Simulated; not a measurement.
# Timings for ZrO2: BLYP, CCSD(T) and more

ZrO2 has 3 atoms, and is taken here as neutral and with spin multiplicity 1. A run at the CCSD(T)/def2-TZVPP level (118 basis functions) took 3.4 s, on 4 threads of an Intel Xeon Platinum 8581C (Emerald Rapids), building on an earlier run. Every run below took under ten seconds.

Neighbour distances: Zr–O 1.89 Å, O–O 1.45 Å. Single points, computed with an electronic-structure code. Settings: no search from other starts; core potential; started from an earlier run. Each run used 4 threads of an Intel Xeon Platinum 8581C (Emerald Rapids).

| Method | Basis | Energy (hartree) | Correlation energy (hartree) | HOMO–LUMO gap (eV) | Wall time | Notes |
| --- | --- | --- | --- | --- | --- | --- |
| BLYP-D4 | def2-TZVP (102 functions) | −197.44025 | – | 0.48 | 0.45 s |  |
| revPBE-D4 | def2-TZVP (102 functions) | −197.47123 | – | 0.53 | 0.40 s |  |
| r²SCAN-D4 | def2-TZVP (102 functions) | −197.40658 | – | 0.85 | 0.80 s |  |
| PBE0-D4 | def2-TZVP (102 functions) | −197.28324 | – | 2.31 | 0.55 s |  |
| CCSD(T) | def2-TZVPP (118 functions) | −197.04383 | −0.85006 | – | 3.4 s | 2 frozen orbitals |

No ratio to BLYP-D4/def2-TZVP is drawn for r²SCAN-D4/def2-TZVP, PBE0-D4/def2-TZVP or CCSD(T)/def2-TZVPP, because of different settings or a start from an earlier run.

The CCSD(T)/def2-TZVPP run was launched with `dft run in.yaml --threads 4 --pin off --events-out ev --progress --plain --max-ram 3916MiB`.

Times are wall-clock times, each measured once on a host shared with other jobs, which makes it rough. The program was a development build of December 2026, and later builds may differ in speed. The results hold for the settings shown, and need not be converged.
